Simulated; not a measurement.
# SiH4ClF: results and run times by method

SiH4ClF has 7 atoms, and is taken here as neutral and with spin multiplicity 1. A run at the CCSD(T)/def2-TZVPP level (171 basis functions) finished in 26 s, on 2 threads of an Arm Neoverse V1. Every run below took under a minute.

Neighbour distances: Si–Cl 2.04 Å, Si–F 1.59 Å, Si–H 1.47 to 1.48 Å, H–H 0.75 Å. No bond of normal length joins SiH2ClF and H2, which come within 2.74 Å. The geometry need not be a minimum. Single points, computed with an electronic-structure code. Hardware for each run: 2 threads of an Arm Neoverse V1.

| Method | Basis | Energy (hartree) | Correlation energy (hartree) | HOMO–LUMO gap (eV) | Wall time | Notes |
| --- | --- | --- | --- | --- | --- | --- |
| LDA | def2-TZVPP (171 functions) | −848.75584 | – | – | 0.80 s |  |
| PBE-D4 | def2-TZVPP (171 functions) | −851.64942 | – | – | 1.4 s |  |
| B97M-V | def2-TZVPP (171 functions) | −851.86182 | – | – | 7.5 s |  |
| r²SCAN-D4 | def2-TZVPP (171 functions) | −851.99339 | – | – | 3.0 s |  |
| HF | STO-3G (27 functions) | −840.56782 | – | – | 0.10 s |  |
| B3LYP-D4 | def2-TZVPP (171 functions) | −852.14282 | – | – | 1.9 s |  |
| PBE0-D4 | def2-TZVPP (171 functions) | −851.71927 | – | 9.31 | 1.9 s |  |
| ωB97M-V | def2-TZVPP (171 functions) | −852.01062 | – | – | 6.5 s |  |
| B2PLYP | def2-TZVPP (171 functions) | −851.78809 | – | – | 3.1 s | 11 frozen orbitals |
| MP2 | def2-QZVPP (317 functions) | −851.03540 | −0.64913 | – | 9.0 s | 11 frozen orbitals |
| RPA@PBE | def2-TZVPP (171 functions) | −851.30600 | −0.99007 | – | 2.9 s | 11 frozen orbitals |
| CCSD(T) | def2-TZVPP (171 functions) | −851.00941 | −0.65091 | – | 26 s | 11 frozen orbitals |

On like hardware and at like settings, B2PLYP/def2-TZVPP took about 2.1 times as long as PBE-D4/def2-TZVPP, RPA@PBE/def2-TZVPP about 2.0 times and CCSD(T)/def2-TZVPP about 18 times. No ratio to PBE-D4/def2-TZVPP is drawn for MP2/def2-QZVPP, since the runs differ in settings.

The CCSD(T)/def2-TZVPP run was launched with `dft run in.yaml --threads 2 --pin off --events-out ev --progress --plain --max-ram 4352MiB`.

Each time is the wall time of a single run on a shared host, where other jobs can slow it. The times of the program are those of a development build of December 2026. Unless noted, its times include a search for a lower state from other starts. The results hold for the settings shown, and need not be converged.
